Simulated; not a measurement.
# How long does r²SCAN take for ZrMo3C?

The system is a crystal of composition ZrMo3C. A run at the r²SCAN level (10 atoms, 10×10×4 k mesh) needed 2.3 min, on 1 thread of an Intel Xeon at 2.5 GHz (Skylake/Cascade Lake). Every run below took under five minutes.

Cell: 10 atoms, space group P4/nmm, edges of 3.262, 3.262 and 14.022 Å, angles of 90°, 14.92 Å³ per atom. Single points with forces and stress, computed with an electronic-structure code. Settings: no spin polarisation. Each one ran with 1 thread of an Intel Xeon at 2.5 GHz (Skylake/Cascade Lake).
- PBE (plane waves to 420 eV with PAW; 6×6×2 mesh): 19 s; no gap, pressure −0.2 GPa, largest force 0.109 eV/Å
- r²SCAN (plane waves to 500 eV with PAW; 10×10×4 mesh): 2.3 min; no gap, pressure −1.4 GPa, largest force 0.091 eV/Å

No ratio is drawn from the two times, since the runs differ in settings.

The r²SCAN run was launched with `dft run input.yaml --threads 1 --pin off --max-ram 2560MiB --backend cpu --events-out ev --progress --plain --runs-dir out`.

Each time is the wall time of a single run on a host shared with other jobs, which makes it rough. The program was a development build of December 2026, and later builds may differ in speed. The results hold for the settings shown, and need not be converged.
